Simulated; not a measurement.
# SrGe3Te4 at 2 levels of theory: results, times and hardware

The system is a crystal of composition SrGe3Te4. A run at the r²SCAN level (8 atoms, 4×4×4 k mesh) took 12 s, on 2 threads of an Arm Neoverse V2.

Cell: 8 atoms, space group Pm-3m, edges of 6.211 Å, angles of 90°, 29.95 Å³ per atom. Single points with forces, stress and bands on a path, computed with an electronic-structure code. Settings: a 4×4×4 k mesh; no spin polarisation. Each one ran with 2 threads of an Arm Neoverse V2.

| Method | Basis | Gap (eV) | Pressure (GPa) | Wall time |
| --- | --- | --- | --- | --- |
| PBE | PAW, 420 eV | 0.79 | 0.6 | 6.3 s |
| r²SCAN | PAW, 500 eV | 0.72 | 0.0 | 12 s |

No cost ratio is given, since the runs differ in settings.

The r²SCAN run was launched with `dft run input.yaml --threads 2 --pin off --max-ram 3686MiB --backend cpu --events-out ev --progress --plain --runs-dir out`.

Each time is the wall time of a single run on a host shared with other jobs, which makes it rough. The program was a development build of December 2026, and later builds may differ in speed. Gaps are read on the k mesh, which can miss the band edges. Results belong to these settings; their convergence is not shown here.
